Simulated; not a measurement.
The cost of calculations on Si12HO23

The system is a supercell of composition Si12HO23 with a charge of +1 per cell. A run at the HSE06 level (36 atoms, 1×1×1 shifted k mesh) took 38 s, on one NVIDIA H100 GPU and 2 threads of an AMD EPYC 7R13 (Zen 3), building on an earlier run. Every run below took under a minute.

Cell: 36 atoms, edges of 7.454, 7.454 and 10.042 Å, angles of 70.3°, 70.3° and 71.4°, 13.36 Å³ per atom. Single points with forces, computed with an electronic-structure code. Settings: a 1×1×1 shifted k mesh; no spin polarisation. Each one ran with one NVIDIA H100 GPU and 2 threads of an AMD EPYC 7R13 (Zen 3).

Method  Basis                         Gap (eV)  Largest force (eV/Å)  Wall time  Notes
PBE     PAW (an earlier set), 550 eV  4.51      0.014                 21 s
r²SCAN  PAW (an earlier set), 500 eV  5.17      0.332                 24 s
HSE06   PAW (an earlier set), 420 eV  6.34      0.403                 38 s       started from an earlier run; also populations and analysis of states

No ratio to PBE is drawn for r²SCAN or HSE06, since the runs differ in settings.

Times are wall-clock times, each measured once on a shared host, where other jobs can slow it. Other jobs may have used the GPU too. The times of the program are those of a development build of December 2026. Gaps lie between the cell's highest filled and lowest empty level on the k mesh. The 1×1×1 mesh is coarse, and a denser one would cost more. Results belong to these settings; their convergence is not shown here.
